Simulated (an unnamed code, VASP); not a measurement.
The cost of calculations on K3ZnH5

The system is a crystal of composition K3ZnH5. A run at the HSE06 level (18 atoms, 2×2×2 k mesh) needed 5.1 min in VASP, on one NVIDIA H100 GPU and 1 MPI rank on an AMD EPYC 7R13 (Zen 3).

Cell: 18 atoms, space group I4/mcm, edges of 7.666 Å, angles of 121.7°, 121.7° and 87.1°, 17.21 Å³ per atom. Single points with forces and stress, run with VASP 6.6.1. Settings: no spin polarisation.

Method  Basis                      k mesh  Gap (eV)  Pressure (GPa)  Largest force (eV/Å)  Wall time  Hardware                                             Notes
r²SCAN  PAW (H, K_sv, Zn), 550 eV  4×4×4   4.25      0.0             0.019                 14 min     1 MPI rank, Intel Xeon
HSE06   PAW (H, K_sv, Zn), 400 eV  2×2×2   4.88      0.5             0.187                 5.1 min    1 × NVIDIA H100 + 1 MPI rank, AMD EPYC 7R13 (Zen 3)  PRECFOCK = Fast; also fields on a grid
PBE0    PAW (H, K_sv, Zn), 400 eV  2×2×2   5.65      0.4             0.187                 13 min     1 MPI rank, AMD EPYC 9R14 (Zen 4)                    PRECFOCK = Fast; also fields on a grid

No ratio to r²SCAN is drawn for HSE06 or PBE0, since the runs differ in hardware and settings. The times of r²SCAN, HSE06 and PBE0 include a first step with PBE, which took 4.5 min, 28 s and 55 s. A busy host probably lengthened the run of HSE06.

Starting cell: 18 atoms, space group I4/mcm, edges of 7.741 Å, angles of 121.4°, 121.4° and 87.7°, 17.83 Å³ per atom. Relaxation of cell and atoms, computed with the unnamed code. Settings: plane waves to 500 eV with PAW (an earlier set); a 4×4×4 k mesh; no spin polarisation; r²SCAN. Result: relaxed volume 17.21 Å³/atom, gap 4.24 eV.

Each step of the HSE06 run was launched with:
    mpirun -np 1 vasp_std > vasp.out

Each time is the wall time of a single run on a host shared with other jobs, which makes it rough. Other jobs may have used the GPU too. The unnamed code was a development build of December 2026. Gaps are read on the k mesh, which can miss the band edges. Results belong to these settings; their convergence is not shown here.
